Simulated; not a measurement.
# CHBGe at 11 levels of theory: results, times and hardware

CHBGe has 4 atoms, and is taken here as neutral and with spin multiplicity 3, which need not be its ground state. A run at the CCSDT(Q)/cc-pVDZ level (60 basis functions) needed 2.3 min, on 1 thread of an Arm Neoverse V2. Every run below took under five minutes.

Neighbour distances: B–Ge 1.91 Å, B–C 1.34 Å, C–H 1.07 Å. Single points, computed with an electronic-structure code. Settings: cc-pVDZ (60 functions). Hardware for each run: 1 thread of an Arm Neoverse V2.

| Method | Energy (hartree) | Correlation energy (hartree) | Wall time | Notes |
| --- | --- | --- | --- | --- |
| PBE | −2139.93753 | – | 15 s | unrestricted |
| r²SCAN | −2140.29456 | – | 35 s | unrestricted |
| HF | −2138.32452 | – | 8.5 s | unrestricted |
| B3LYP | −2140.39744 | – | 15 s | unrestricted |
| PBE0 | −2139.99891 | – | 9.0 s | unrestricted |
| ωB97M-V | −2140.20404 | – | 45 s | unrestricted |
| PBE-QIDH | −2139.57660 | – | 26 s | 16 frozen orbitals; unrestricted |
| RPA@PBE | −2138.71655 | −0.42818 | 17 s | 16 frozen orbitals; unrestricted |
| MRCISD+Q(10,10) | −2138.60366 | – | 50 s | frozen core; restricted open-shell |
| CCSD(T) | −2138.59669 | −0.27216 | 46 s | 16 frozen orbitals; unrestricted |
| CCSDT(Q) | −2138.60453 | −0.28000 | 2.3 min | 16 frozen orbitals; unrestricted |

No ratio to PBE is drawn for the higher levels, because of different settings or searches for a lower state. ⟨S²⟩ of the unrestricted determinant reaches 2.26, against 2.00 for a pure spin state. CCSDT(Q) lies 7.84 millihartree below CCSD(T). The T1 diagnostic reaches 0.059, so coupled cluster is less dependable here than usual.

The CCSDT(Q) run was launched with `dft run in.yaml --threads 1 --pin off --events-out ev --progress --plain --max-ram 2393MiB`.

Each time is the wall time of a single run on a host shared with other jobs, which makes it rough. The times of the program are those of a development build of December 2026. Unless noted, its times include a search for a lower state from other starts. Results belong to these settings; their convergence is not shown here.
